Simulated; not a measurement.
# How long does CCSD(T) take for C3H9Y?

C3H9Y has 13 atoms, and is taken here as neutral and with spin multiplicity 3, which need not be its ground state. A run at the CCSD(T)/def2-SVP level (118 basis functions) finished in 2.0 min, on 2 threads of an Arm Neoverse V2.

Neighbour distances: Y–C 2.33 Å, C–H 1.11 to 1.12 Å. Single points, computed with an electronic-structure code. Settings: def2-TZVP (187 functions); unrestricted; no search from other starts; core potential. Hardware for each run: 4 threads of an Arm Neoverse V1.
- PBE-D4 (started from an earlier run): 4.6 s; energy −157.79359 hartree
- r²SCAN-D4 (started from an earlier run): 9.6 s; energy −157.89689 hartree
- PBE0-D4: 9.0 s; energy −157.78829 hartree

No ratio to PBE-D4 is drawn for r²SCAN-D4 or PBE0-D4, because of different settings or a start from an earlier run.

Another geometry was used too. Neighbour distances: Y–C 2.31 to 2.44 Å, C–H 1.10 to 1.11 Å. Single points, computed with an electronic-structure code. Settings: unrestricted; core potential. Each run used 2 threads of an Arm Neoverse V2.
- MP2 (def2-TZVPP, 275 functions; 3 frozen orbitals): 56 s; energy −157.44044 hartree, correlation energy −0.78942 hartree
- CCSD(T) (def2-SVP, 118 functions; 3 frozen orbitals): 2.0 min; energy −157.20472 hartree, correlation energy −0.70056 hartree

No cost ratio is given, since the runs differ in settings. The T1 diagnostic reaches 0.052, so coupled cluster is less dependable here than usual.

The CCSD(T)/def2-SVP run was launched with `dft run input.yaml --threads 2 --pin off --max-ram 5220MiB --events-out events.jsonl --progress --plain --runs-dir runs`.

Times are wall-clock times, each measured once on a host shared with other jobs, which makes it rough. The program was a development build of December 2026, and later builds may differ in speed. Unless noted, its times include a search for a lower state from other starts. The results hold for the settings shown, and need not be converged.
